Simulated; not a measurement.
# PbIBr at 3 levels of theory: results, times and hardware

The system is a crystal of composition PbIBr. A run at the r²SCAN level (12 atoms, 3×6×3 k mesh) took 1.8 min, on 1 thread of an Arm Neoverse V2. Every run below took under ten minutes.

Cell: 12 atoms, space group Pnma, edges of 8.957, 4.518 and 10.880 Å, angles of 90°, 36.69 Å³ per atom. Single points with forces and stress, computed with an electronic-structure code. Settings: no spin polarisation. Each one ran with 1 thread of an Arm Neoverse V2.

| Method | Basis | k mesh | Gap (eV) | Pressure (GPa) | Largest force (eV/Å) | Wall time | Notes |
| --- | --- | --- | --- | --- | --- | --- | --- |
| PBE | PAW, 420 eV | 2×4×2 | 2.59 | 0.0 | 0.076 | 31 s |  |
| r²SCAN | PAW, 500 eV | 3×6×3 | 3.02 | −0.7 | 0.142 | 1.8 min | also populations, fields on a grid and field gradients |

No cost ratio is given, since the runs differ in settings.

Starting cell: 12 atoms, space group Pnma, edges of 8.550, 4.376 and 10.529 Å, angles of 90°, 32.83 Å³ per atom. Relaxation of cell and atoms, run with an electronic-structure code. Further output: fields on a grid. Settings: plane waves to 500 eV with PAW; a 4×6×2 k mesh; no spin polarisation. r²SCAN+rVV10 took 4.9 min on 4 threads of an Arm Neoverse V1. Result: relaxed volume 33.69 Å³/atom, gap 2.89 eV.

The r²SCAN run was launched with `dft run input.yaml --threads 1 --pin off --max-ram 2560MiB --backend cpu --events-out ev --progress --plain --runs-dir out`.

Each time is the wall time of a single run on a shared host, where other jobs can slow it. The program was a development build of December 2026, and later builds may differ in speed. Gaps are read on the k mesh, which can miss the band edges. The results hold for the settings shown, and need not be converged.
